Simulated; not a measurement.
# C2H3Al2: results and run times by method

C2H3Al2 (SMILES [AlH][C]#[C][AlH2]) has 7 atoms, and is taken here as neutral and with spin multiplicity 2. A run at the r²SCAN-D4/def2-SVP level (79 basis functions) finished in 5.4 s, on 1 thread of an Intel Xeon Platinum 8259CL (Cascade Lake). Every run below took under ten seconds.

Neighbour distances: Al–C 1.94 to 1.98 Å, C–C 1.24 Å, Al–H 1.55 to 1.63 Å. Single points, computed with an electronic-structure code. Settings: unrestricted. Each run used 1 thread of an Intel Xeon Platinum 8259CL (Cascade Lake).
- r²SCAN-D4 (def2-SVP, 79 functions; no search from other starts): 5.4 s; energy −562.41028 hartree
- HF (STO-3G, 31 functions): 1.2 s; energy −554.38499 hartree

No cost ratio is given, since the runs differ in settings. ⟨S²⟩ of the unrestricted determinant reaches 1.29, against 0.75 for a pure spin state.

The r²SCAN-D4/def2-SVP run was launched with `dft run input.yaml --threads 1 --pin off --max-ram 2610MiB --events-out events.jsonl --progress --plain --runs-dir runs`.

Times are wall-clock times, each measured once on a shared host, where other jobs can slow it. The program was a development build of December 2026, and later builds may differ in speed. Unless noted, its times include a search for a lower state from other starts. Results belong to these settings; their convergence is not shown here.
